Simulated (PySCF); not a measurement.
# How long does CCSD(T) take for CH6AlAsO?

CH6AlAsO (SMILES C[O][AlH][AsH2]) has 10 atoms, and is taken here as neutral and with spin multiplicity 1. A run at the CCSD(T)/def2-SVP level (108 basis functions) needed 93 s in PySCF, on 1 thread of an Intel Xeon at 2.7 GHz.

Neighbour distances include: Al–As 2.41 Å, Al–O 1.65 Å, C–O 1.40 Å, As–H 1.52 Å. Single points, computed with PySCF 2.14.0. Each run used 1 thread of an Intel Xeon at 2.7 GHz.
- r²SCAN (3-21G, 65 functions; also forces): 51 s; energy −2582.29702 hartree, HOMO–LUMO gap 4.50 eV, dipole 2.44 D
- HF (def2-SVP, 108 functions; also forces): 24 s; energy −2591.93823 hartree, HOMO–LUMO gap 11.48 eV, dipole 1.59 D
- B3LYP (def2-SVP, 108 functions; also forces): 68 s; energy −2594.90569 hartree, HOMO–LUMO gap 5.71 eV, dipole 1.50 D
- PBE0 (def2-SVP, 108 functions; also forces): 65 s; energy −2594.31969 hartree, HOMO–LUMO gap 6.12 eV, dipole 1.62 D
- MP2 (def2-TZVP, 183 functions; 16 frozen orbitals; also forces): 5.5 min; energy −2593.18516 hartree, correlation energy −0.74649 hartree
- CCSD(T) (def2-SVP, 108 functions; 16 frozen orbitals): 93 s; energy −2592.62431 hartree, correlation energy −0.68609 hartree

At the same numerical settings on the same kind of machine, PBE0/def2-SVP took about 2.7 times as long as HF/def2-SVP. No ratio to HF/def2-SVP is drawn for MP2/def2-TZVP or CCSD(T)/def2-SVP, since the runs differ in settings.

The CCSD(T)/def2-SVP run was launched with `OMP_NUM_THREADS=1 python job.py`.

Times are wall-clock times, each measured once on a host shared with other jobs, which makes it rough. The results hold for the settings shown, and need not be converged.
